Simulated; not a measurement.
# Sn3Ge at 3 levels of theory: results, times and hardware

The system is a crystal of composition Sn3Ge. A run at the HSE06 level (4 atoms, 4×4×2 k mesh) finished in 46 s, on 4 threads of an Arm Neoverse N1.

Cell: 4 atoms, space group P-4m2, edges of 4.499, 4.499 and 6.343 Å, angles of 90°, 32.10 Å³ per atom. Single points with forces and stress, computed with an electronic-structure code. Settings: no spin polarisation.

| Method | Basis | k mesh | Gap (eV) | Pressure (GPa) | Largest force (eV/Å) | Wall time | Hardware | Notes |
| --- | --- | --- | --- | --- | --- | --- | --- | --- |
| PBE | PAW, 420 eV | 6×6×4 | none | 1.8 | 0.016 | 13 s | 2 threads, Arm Neoverse N1 | also bands on a path |
| r²SCAN | PAW, 500 eV | 4×4×4 | none | 0.2 | 0.018 | 8.1 s | 4 threads, Arm Neoverse N1 |  |
| HSE06 | PAW, 420 eV | 4×4×2 | none | 0.4 | 0.018 | 46 s | 4 threads, Arm Neoverse N1 | also fields on a grid |

No ratio to PBE is drawn for r²SCAN or HSE06, since the runs differ in hardware and settings.

Starting cell: 4 atoms, space group P-4m2, edges of 4.484, 4.484 and 6.342 Å, angles of 90°, 31.88 Å³ per atom. Relaxation of cell and atoms, run with an electronic-structure code. Settings: plane waves to 500 eV with PAW; a 10×10×8 k mesh; no spin polarisation. r²SCAN took 16 min on 1 thread of an AMD EPYC (Zen 3). Result: relaxed volume 32.08 Å³/atom, no gap.

The HSE06 run was launched with `dft run input.yaml --threads 4 --pin off --max-ram 3686MiB --backend cpu --events-out ev --progress --plain --runs-dir out`.

Each time is the wall time of a single run on a shared host, where other jobs can slow it. The program was a development build of December 2026, and later builds may differ in speed. The 4×4×2 mesh is coarse, and a denser one would cost more. The results hold for the settings shown, and need not be converged.
